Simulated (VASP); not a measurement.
# The cost of calculations on NaFeO3

The system is a crystal of composition NaFeO3. A relaxation of cell and atoms at the r²SCAN level (5 atoms, 7×7×7 k mesh) finished in 12 min in VASP, with 1 MPI rank on an Intel Xeon.

Starting cell: 5 atoms, space group Pm-3m, edges of 3.830 Å, angles of 90°, 11.24 Å³ per atom. Relaxations of cell and atoms, computed with VASP 6.6.1. Further output: populations. Settings: spin-polarised.
- LDA (plane waves to 1130 eV with PAW (Fe_sv, Na_sv, O); 5×5×5 mesh): 4.7 min with 1 MPI rank on an Intel Xeon 6975P-C (Granite Rapids); relaxed volume 9.25 Å³/atom, no gap, net moment 0.62 μB
- r²SCAN (plane waves to 660 eV with PAW (Fe, Na_pv, O); 7×7×7 mesh): 12 min with 1 MPI rank on an Intel Xeon; relaxed volume 10.13 Å³/atom, no gap, net moment 4.10 μB

No cost ratio is given, since the runs differ in hardware and settings. The time of r²SCAN includes a first relaxation with PBE, which took 2.5 min.

Each step of the r²SCAN run was launched with `mpirun -np 1 vasp_std > vasp.out`.

Times are wall-clock times, each measured once on a shared host, where other jobs can slow it. The results hold for the settings shown, and need not be converged.
